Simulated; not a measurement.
# CHFInSi: results and run times by method

CHFInSi (SMILES [F][In]1[CH]=[Si-]1) has 5 atoms, and is taken here with a charge of −1 and with spin multiplicity 1. A run at the r²SCAN-D4/def2-SVPD level (107 basis functions) needed 6.9 s, on 1 thread of an AMD EPYC (Zen 3). Every run below took under ten seconds.

Neighbour distances include: In–Si 2.93 Å, In–F 2.30 Å, In–C 2.50 Å, Si–C 1.73 Å. Single points, run with an electronic-structure code. Each run used 1 thread of an AMD EPYC (Zen 3).

| Method | Basis | Energy (hartree) | HOMO–LUMO gap (eV) | Wall time | Notes |
| --- | --- | --- | --- | --- | --- |
| r²SCAN-D4 | def2-SVPD (107 functions) | −617.97330 | 1.82 | 6.9 s | no search from other starts; core potential |
| HF | STO-3G (47 functions) | −6104.12655 | – | 2.0 s |  |

No ratio is drawn from the two times, since the runs differ in settings.

The r²SCAN-D4/def2-SVPD run was launched with `dft run input.yaml --threads 1 --pin off --max-ram 2610MiB --events-out events.jsonl --progress --plain --runs-dir runs`.

Times are wall-clock times, each measured once on a host shared with other jobs, which makes it rough. The program was a development build of December 2026, and later builds may differ in speed. Unless noted, its times include a search for a lower state from other starts. The results hold for the settings shown, and need not be converged.
